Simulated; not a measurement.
# What HF and r²SCAN cost for BGeSiH2F

BGeSiH2F (SMILES [BH2][Ge]([F])=[Si]) has 6 atoms, and is taken here as neutral and with spin multiplicity 1. A run at the r²SCAN-D4/def2-SVP level (88 basis functions) took 0.91 s, on 2 threads of an Intel Xeon Platinum 8488C (Sapphire Rapids). Every run below took under ten seconds.

Neighbour distances: Ge–Si 2.36 Å, Ge–F 1.95 Å, B–Ge 2.06 Å, B–H 1.17 Å. Single points, run with an electronic-structure code. Hardware for each run: 2 threads of an Intel Xeon Platinum 8488C (Sapphire Rapids).

| Method | Basis | Energy (hartree) | Wall time | Notes |
| --- | --- | --- | --- | --- |
| r²SCAN-D4 | def2-SVP (88 functions) | −2491.75395 | 0.91 s | no search from other starts |
| HF | STO-3G (39 functions) | −2460.75056 | 0.26 s |  |

No cost ratio is given, since the runs differ in settings.

The r²SCAN-D4/def2-SVP run was launched with `dft run input.yaml --threads 2 --pin off --max-ram 4350MiB --events-out events.jsonl --progress --plain --runs-dir runs`.

Times are wall-clock times, each measured once on a shared host, where other jobs can slow it. The program was a development build of December 2026, and later builds may differ in speed. Unless noted, its times include a search for a lower state from other starts. Results belong to these settings; their convergence is not shown here.
